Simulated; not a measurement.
# How long does HSE06 take for Hf31O64?

The system is a supercell of composition Hf31O64 with a charge of −1 per cell. A run at the HSE06 level (95 atoms, 1×1×1 shifted k mesh) took 2.5 min, on one NVIDIA H100 GPU and 11 threads of an AMD EPYC 7R13 (Zen 3). Every run below took under five minutes.

Cell: 95 atoms, edges of 10.589, 11.438 and 10.203 Å, angles of 90°, 90° and 62.4°, 11.53 Å³ per atom. Single points with forces, run with an electronic-structure code. Settings: spin-polarised; total moment held. Each run used one NVIDIA H100 GPU and 4 threads of an AMD EPYC 7R13 (Zen 3).

| Method | Basis | k mesh | Gap (eV) | Largest force (eV/Å) | Net moment (μB) | Wall time | Notes |
| --- | --- | --- | --- | --- | --- | --- | --- |
| PBE | PAW (an earlier set), 420 eV | 2×2×2 shifted | 0.13 | 0.224 | 1.00 | 43 s | started from an earlier run; also populations, field gradients and analysis of states |
| r²SCAN | PAW (an earlier set), 500 eV | 1×1×1 | 0.27 | 0.389 | 1.00 | 8.4 s |  |

No ratio is drawn from the two times, since the runs differ in settings.

Another structure of this composition: 95 atoms, edges of 10.192, 10.353 and 10.541 Å, angles of 90°, 99.6° and 90°, 11.54 Å³ per atom. Single point with forces, populations and analysis of states, computed with an electronic-structure code. Settings: plane waves to 420 eV with PAW; a 1×1×1 shifted k mesh; spin-polarised; symmetry off; total moment held. HSE06 took 2.5 min on one NVIDIA H100 GPU and 11 threads of an AMD EPYC 7R13 (Zen 3). Result: no gap, largest force 1.040 eV/Å, net moment 1.00 μB.

At one k point in this cell, the results of HSE06 may be off. The forces show that the atoms are well away from equilibrium.

The HSE06 run was launched with `dft run in.yaml --threads 11 --pin off --max-ram 161500MiB --runs-dir r --events-out ev --progress --plain --backend cuda --devices 0, --max-vram 75GiB`.

Times are wall-clock times, each measured once on a shared host, where other jobs can slow it. Other jobs may have used the GPU too. The program was a development build of December 2026, and later builds may differ in speed. With spin, its times can include a search for a lower state. Gaps lie between the cell's highest filled and lowest empty level on the k mesh. The 1×1×1 mesh is coarse, and a denser one would cost more. The results hold for the settings shown, and need not be converged.
